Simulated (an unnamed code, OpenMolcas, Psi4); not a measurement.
# How long does CCSD(T) take for GaSiH7O?

GaSiH7O has 10 atoms, and is taken here with a charge of +1 and with spin multiplicity 2. A run at the CCSD(T)/def2-TZVPP level (219 basis functions) took 19 s in the unnamed code, on one NVIDIA H100 GPU and 2 threads of an AMD EPYC 7R13 (Zen 3).

Neighbour distances include: Ga–O 2.18 Å, Si–O 1.69 Å, Ga–H 1.57 to 1.58 Å, Si–H 1.47 to 1.48 Å. Single points, computed with the unnamed code. Settings: unrestricted.

| Method | Basis | Energy (hartree) | Correlation energy (hartree) | Wall time | Hardware | Notes |
| --- | --- | --- | --- | --- | --- | --- |
| PBE-D4 | def2-TZVPP (219 functions) | −2292.94049 | – | 34 s | 2 threads, AMD EPYC 7R13 (Zen 3) |  |
| r²SCAN-D4 | def2-TZVPP (219 functions) | −2293.39638 | – | 55 s | 2 threads, AMD EPYC 7R13 (Zen 3) |  |
| B3LYP-D4 | def2-TZVPP (219 functions) | −2293.56014 | – | 58 s | 2 threads, AMD EPYC 7R13 (Zen 3) |  |
| PBE0-D4 | def2-TZVPP (219 functions) | −2293.00579 | – | 46 s | 2 threads, AMD EPYC 7R13 (Zen 3) |  |
| ωB97M-V | def2-TZVPP (219 functions) | −2293.28833 | – | 77 s | 2 threads, AMD EPYC 7R13 (Zen 3) |  |
| B2PLYP | def2-TZVPP (219 functions) | −2292.92183 | – | 65 s | 2 threads, AMD EPYC 7R13 (Zen 3) | 15 frozen orbitals |
| MP2 | def2-QZVPP (426 functions) | −2291.76628 | −0.87717 | 24 s | 1 × NVIDIA H100 + 2 threads, AMD EPYC 7R13 (Zen 3) | 15 frozen orbitals |
| CCSD(T) | def2-TZVPP (219 functions) | −2291.49423 | −0.66014 | 19 s | 1 × NVIDIA H100 + 2 threads, AMD EPYC 7R13 (Zen 3) | 15 frozen orbitals |

No ratio to PBE-D4/def2-TZVPP is drawn for the higher levels, because of different hardware or settings or searches for a lower state. A busy host probably lengthened the runs of MP2/def2-QZVPP and CCSD(T)/def2-TZVPP.

Neighbour distances include: Ga–O 2.18 Å, Si–O 1.69 Å, Ga–H 1.57 to 1.58 Å, Si–H 1.47 to 1.48 Å. Single points, run with Psi4 1.11. Settings: 6-31G* (78 functions); unrestricted.

| Method | Energy (hartree) | Correlation energy (hartree) | Hardware | Notes |
| --- | --- | --- | --- | --- |
| BLYP | −2293.15102 | – | 1 thread, AMD EPYC 9R45 (Zen 5) | also forces |
| r²SCAN | −2293.02661 | – | 1 thread, AMD EPYC 9R45 (Zen 5) | also forces |
| HF | −2290.45895 | – | 1 thread, AMD EPYC 9R45 (Zen 5) | also forces |
| HSE06 | −2292.66114 | – | 1 thread, Intel Xeon 6975P-C (Granite Rapids) |  |
| MP2 | −2290.95219 | −0.49325 | 1 thread, AMD EPYC 9R45 (Zen 5) | 15 frozen orbitals |
| MP3 | −2290.95070 | −0.49175 | 1 thread, Intel Xeon 6975P-C (Granite Rapids) | 15 frozen orbitals |
| CCSD | −2290.97698 | −0.51804 | 1 thread, AMD EPYC 9R45 (Zen 5) | 15 frozen orbitals |

MP2 gives 95 % of the correlation energy of CCSD.

The geometry is the same as just above. Single points, run with OpenMolcas 26.06. Settings: 6-31G* (78 functions). Each run used 1 thread of an Intel Xeon Platinum 8259CL (Cascade Lake).

| Method | Energy (hartree) | Notes |
| --- | --- | --- |
| PBE | −2292.57286 | unrestricted |
| r²SCAN | −2293.02669 | unrestricted |
| HF | −2290.46309 | unrestricted |
| B3LYP | −2293.18430 | unrestricted |
| CCSD(T) | −2290.99190 | 15 frozen orbitals; restricted open-shell |

The CCSD(T)/def2-TZVPP run was launched with `dft run in.yaml --threads 2 --pin off --events-out ev --progress --plain --max-ram 32768MiB --backend cuda --devices 0, --max-vram 18GiB`.

Times are wall-clock times, each measured once on a shared host, where other jobs can slow it. Other jobs may have used the GPU too. The unnamed code was a development build of December 2026, and later builds may differ in speed. Unless noted, its times include a search for a lower state from other starts. The results hold for the settings shown, and need not be converged.
